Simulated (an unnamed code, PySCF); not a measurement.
# What CCSD(T) cost for C4H4F2O3

C4H4F2O3 (SMILES O=C1CC(OC(F)F)O1) has 13 atoms, and is taken here as neutral and with spin multiplicity 1. A run at the CCSD(T)/def2-SVP level (146 basis functions) finished in 44 s in the unnamed code, on 4 threads of an Arm Neoverse V2.

Neighbour distances: C–F 1.33 to 1.36 Å, C–O 1.18 to 1.44 Å, C–C 1.52 to 1.53 Å, C–H 1.09 to 1.10 Å. NMR calculations, run with PySCF 2.14.0 (with in-house routines). Settings: pcSseg-1 (173 functions); density fitting. Hardware for each run: 1 thread of an Arm Neoverse V2.

| Method | Mean C shielding (ppm) | Mean H shielding (ppm) | HOMO–LUMO gap (eV) | Notes |
| --- | --- | --- | --- | --- |
| B97-D | 74.8 | 26.83 | 5.77 |  |
| PBE0 | 79.1 | 26.76 | 8.44 | also field gradients |

Another geometry was used too. Neighbour distances: C–F 1.33 to 1.36 Å, C–O 1.19 to 1.46 Å, C–C 1.53 Å, C–H 1.10 Å. Single points, computed with the unnamed code. Each one ran with 4 threads of an Arm Neoverse V2.

| Method | Basis | Energy (hartree) | Correlation energy (hartree) | Wall time | Notes |
| --- | --- | --- | --- | --- | --- |
| MP2 | def2-TZVPP (335 functions) | −579.32562 | −1.82163 | 7.5 s | 9 frozen orbitals |
| CCSD(T) | def2-SVP (146 functions) | −578.31276 | −1.50799 | 44 s | 9 frozen orbitals |

No ratio is drawn from the two times, since the runs differ in settings.

Another geometry was used too. Neighbour distances: C–F 1.33 to 1.36 Å, C–O 1.18 to 1.44 Å, C–C 1.52 to 1.53 Å, C–H 1.09 to 1.11 Å. Single point, run with the unnamed code. Settings: def2-SVP (146 functions); no search from other starts. r²SCAN-D4 took 1.6 s on 4 threads of an Arm Neoverse V2. Result: energy −579.46343 hartree.

The CCSD(T)/def2-SVP run was launched with `dft run input.yaml --threads 4 --pin off --max-ram 7830MiB --events-out events.jsonl --progress --plain --runs-dir runs`.

Times are wall-clock times, each measured once on a shared host, where other jobs can slow it. The unnamed code was a development build of December 2026, and later builds may differ in speed. Unless noted, its times include a search for a lower state from other starts. Results belong to these settings; their convergence is not shown here.
